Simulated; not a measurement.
# Timings for C3H8Cl2Ge: HF and r²SCAN

C3H8Cl2Ge (SMILES ClCl.[CH2]=[Ge]([CH3])[CH3]) has 14 atoms, and is taken here as neutral and with spin multiplicity 1. A run at the r²SCAN-D4/def2-SVP level (150 basis functions) needed 3.9 s, on 2 threads of an Intel Xeon Platinum 8259CL (Cascade Lake). Every run below took under ten seconds.

Neighbour distances: Ge–C 1.82 to 1.99 Å, Cl–Cl 2.01 Å, C–H 1.08 to 1.09 Å. No bond of normal length joins C3H8Ge and Cl2, which come within 3.14 Å. Single points, run with an electronic-structure code. Each run used 2 threads of an Intel Xeon Platinum 8259CL (Cascade Lake).

| Method | Basis | Energy (hartree) | Wall time | Notes |
| --- | --- | --- | --- | --- |
| r²SCAN-D4 | def2-SVP (150 functions) | −3115.66300 | 3.9 s | no search from other starts |
| HF | STO-3G (59 functions) | −3077.66888 | 0.83 s |  |

No cost ratio is given, since the runs differ in settings.

The r²SCAN-D4/def2-SVP run was launched with `dft run input.yaml --threads 2 --pin off --max-ram 4350MiB --events-out events.jsonl --progress --plain --runs-dir runs`.

Each time is the wall time of a single run on a shared host, where other jobs can slow it. The program was a development build of December 2026, and later builds may differ in speed. Unless noted, its times include a search for a lower state from other starts. The results hold for the settings shown, and need not be converged.
